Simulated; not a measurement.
# What PBE and PBE0 cost for C10H12N2Ru

C10H12N2Ru has 25 atoms, and is taken here with a charge of +1 and with spin multiplicity 2. A run at the PBE0-D4/def2-SVP level (259 basis functions) needed 87 s, on 4 threads of an Arm Neoverse V2. Every run below took under five minutes.

Neighbour distances include: Ru–C 2.17 to 2.24 Å, C–N 1.40 Å, C–C 1.44 to 1.45 Å, N–H 1.02 Å. Single points, computed with an electronic-structure code. Settings: def2-SVP (259 functions); unrestricted; no search from other starts; core potential. Each run used 4 threads of an Arm Neoverse V2.
- PBE-D4 (started from an earlier run): 16 s; energy −591.58723 hartree
- r²SCAN-D4 (started from an earlier run): 33 s; energy −591.91298 hartree
- PBE0-D4: 87 s; energy −591.58258 hartree

No ratio to PBE-D4 is drawn for r²SCAN-D4 or PBE0-D4, because of different settings or a start from an earlier run.

The PBE0-D4 run was launched with `dft run in.yaml --threads 4 --pin off --events-out ev --progress --plain --max-ram 6963MiB`.

Each time is the wall time of a single run on a host shared with other jobs, which makes it rough. The times of the program are those of a development build of December 2026. Results belong to these settings; their convergence is not shown here.
